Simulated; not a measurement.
# The cost of calculations on C2H4ClNO

C2H4ClNO has 9 atoms, and is taken here with a charge of +1 and with spin multiplicity 2. A run at the B3LYP/6-31G* level (87 basis functions) finished in 35 s, on 1 thread of an Arm Neoverse V1. Every run below took under a minute.

Neighbour distances include: C–Cl 1.78 Å, C–O 1.21 Å, C–N 1.34 Å, C–C 1.52 Å. Single points, run with an electronic-structure code. Settings: unrestricted. Each one ran with 1 thread of an Arm Neoverse V1.

| Method | Basis | Energy (hartree) | Wall time |
| --- | --- | --- | --- |
| HF | 3-21G (57 functions) | −663.20773 | 3.9 s |
| B3LYP | 6-31G* (87 functions) | −668.44681 | 35 s |

No ratio is drawn from the two times, since the runs differ in settings.

The B3LYP/6-31G* run was launched with `dft run input.yaml --threads 1 --pin off --max-ram 2610MiB --events-out events.jsonl --progress --plain --runs-dir runs`.

Times are wall-clock times, each measured once on a shared host, where other jobs can slow it. The program was a development build of December 2026, and later builds may differ in speed. Unless noted, its times include a search for a lower state from other starts. Results belong to these settings; their convergence is not shown here.
